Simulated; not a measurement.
# ZrH4SO3 at 2 levels of theory: results, times and hardware

ZrH4SO3 has 9 atoms, and is taken here as neutral and with spin multiplicity 1. A run at the r²SCAN-D4/def2-SVP level (111 basis functions) finished in 2.5 s, on 2 threads of an Arm Neoverse V2.

Neighbour distances include: Zr–S 2.49 Å, Zr–O 1.87 to 2.24 Å, O–O 1.45 Å, Zr–H 1.76 Å. Single points, computed with an electronic-structure code. Each run used 2 threads of an Arm Neoverse V2.
- r²SCAN-D4 (def2-SVP, 111 functions; no search from other starts; core potential): 2.5 s; energy −672.95678 hartree, HOMO–LUMO gap 4.27 eV
- HF (STO-3G, 55 functions): 0.42 s; energy −4120.42239 hartree

No ratio is drawn from the two times, since the runs differ in settings.

The r²SCAN-D4/def2-SVP run was launched with `dft run input.yaml --threads 2 --pin off --max-ram 5220MiB --events-out events.jsonl --progress --plain --runs-dir runs`.

Times are wall-clock times, each measured once on a host shared with other jobs, which makes it rough. The program was a development build of December 2026, and later builds may differ in speed. Unless noted, its times include a search for a lower state from other starts. The results hold for the settings shown, and need not be converged.
